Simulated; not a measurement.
# Timings for C12H28O3Sn: PBE, PBE0 and more

C12H28O3Sn has 44 atoms, and is taken here with a charge of +1 and with spin multiplicity 2. A run at the PBE0-D4/def2-TZVP level (683 basis functions) needed 14 s, on one NVIDIA H100 GPU and 2 threads of an AMD EPYC 7R13 (Zen 3).

Neighbour distances include: Sn–O 2.02 Å, C–O 1.44 Å, C–C 1.53 to 1.54 Å, Sn–H 1.73 Å. Single points, run with an electronic-structure code. Settings: def2-TZVP (683 functions); unrestricted; no search from other starts; density fitting; core potential. Each run used one NVIDIA H100 GPU and 2 threads of an AMD EPYC 7R13 (Zen 3).
- PBE-D4 (started from an earlier run): 7.0 s; energy −913.25584 hartree
- PBE0-D4: 14 s; energy −913.31215 hartree
- r²SCANh-D4 (started from an earlier run): 13 s; energy −913.75925 hartree

No ratio to PBE-D4 is drawn for PBE0-D4 or r²SCANh-D4, because of different settings or a start from an earlier run.

The PBE0-D4 run was launched with `dft run in.yaml --threads 2 --pin off --events-out ev --progress --plain --max-ram 22528MiB --backend cuda --devices 0, --max-vram 18GiB`.

Times are wall-clock times, each measured once on a shared host, where other jobs can slow it. Other jobs may have used the GPU too. The times of the program are those of a development build of December 2026. Results belong to these settings; their convergence is not shown here.
